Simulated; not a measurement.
# C3H6SSi: results and run times by method

C3H6SSi (SMILES [SiH3]C#CCS) has 11 atoms, and is taken here as neutral and with spin multiplicity 1. A run at the CCSD(T)/def2-SVP level (108 basis functions) finished in 6.6 s, on 2 threads of an Intel Xeon 6975P-C (Granite Rapids). Every run below took under ten seconds.

Neighbour distances include: C–S 1.83 Å, Si–C 1.83 Å, C–C 1.22 to 1.45 Å, S–H 1.35 Å. Single points, computed with an electronic-structure code. Each one ran with 2 threads of an Intel Xeon 6975P-C (Granite Rapids).

| Method | Basis | Energy (hartree) | Correlation energy (hartree) | HOMO–LUMO gap (eV) | Dipole (D) | Wall time | Notes |
| --- | --- | --- | --- | --- | --- | --- | --- |
| PBE0 | def2-TZVPD (254 functions) | −805.20169 | – | 6.61 | 1.05 | 8.7 s | also forces |
| MP2 | def2-TZVPP (261 functions) | −804.34327 | −0.77253 | – | – | 6.6 s | 13 frozen orbitals |
| CCSD(T) | def2-SVP (108 functions) | −803.90094 | −0.70262 | – | – | 6.6 s | 13 frozen orbitals |

No ratio to PBE0/def2-TZVPD is drawn for MP2/def2-TZVPP or CCSD(T)/def2-SVP, since the runs differ in settings.

Another geometry was used too. Neighbour distances include: C–S 1.85 Å, Si–C 1.85 Å, C–C 1.21 to 1.44 Å, S–H 1.33 Å. Single point, run with an electronic-structure code. Settings: def2-SVP (108 functions); no search from other starts. r²SCAN-D4 took 1.4 s on 2 threads of an Intel Xeon 6975P-C (Granite Rapids). Result: energy −805.11157 hartree, HOMO–LUMO gap 4.97 eV.

The CCSD(T)/def2-SVP run was launched with `dft run input.yaml --threads 2 --pin off --max-ram 5220MiB --events-out events.jsonl --progress --plain --runs-dir runs`.

Each time is the wall time of a single run on a host shared with other jobs, which makes it rough. The program was a development build of December 2026, and later builds may differ in speed. Unless noted, its times include a search for a lower state from other starts. Results belong to these settings; their convergence is not shown here.
